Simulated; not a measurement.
# CH6Si3: results and run times by method

CH6Si3 (SMILES [Si]=[SiH]C[SiH3]) has 10 atoms, and is taken here as neutral and with spin multiplicity 1. A run at the r²SCAN-D4/def2-SVP level (98 basis functions) took 5.1 s, on 2 threads of an Intel Xeon at 2.5 GHz (Skylake/Cascade Lake). Every run below took under ten seconds.

Neighbour distances: Si–Si 2.18 Å, Si–C 1.88 to 1.92 Å, Si–H 1.47 to 1.48 Å, C–H 1.09 Å. Single points, computed with an electronic-structure code. Hardware for each run: 2 threads of an Intel Xeon at 2.5 GHz (Skylake/Cascade Lake).
- r²SCAN-D4 (def2-SVP, 98 functions; no search from other starts): 5.1 s; energy −909.67335 hartree
- HF (STO-3G, 38 functions): 1.3 s; energy −897.55019 hartree

No cost ratio is given, since the runs differ in settings.

The r²SCAN-D4/def2-SVP run was launched with `dft run input.yaml --threads 2 --pin off --max-ram 4350MiB --events-out events.jsonl --progress --plain --runs-dir runs`.

Times are wall-clock times, each measured once on a host shared with other jobs, which makes it rough. The program was a development build of December 2026, and later builds may differ in speed. Unless noted, its times include a search for a lower state from other starts. Results belong to these settings; their convergence is not shown here.
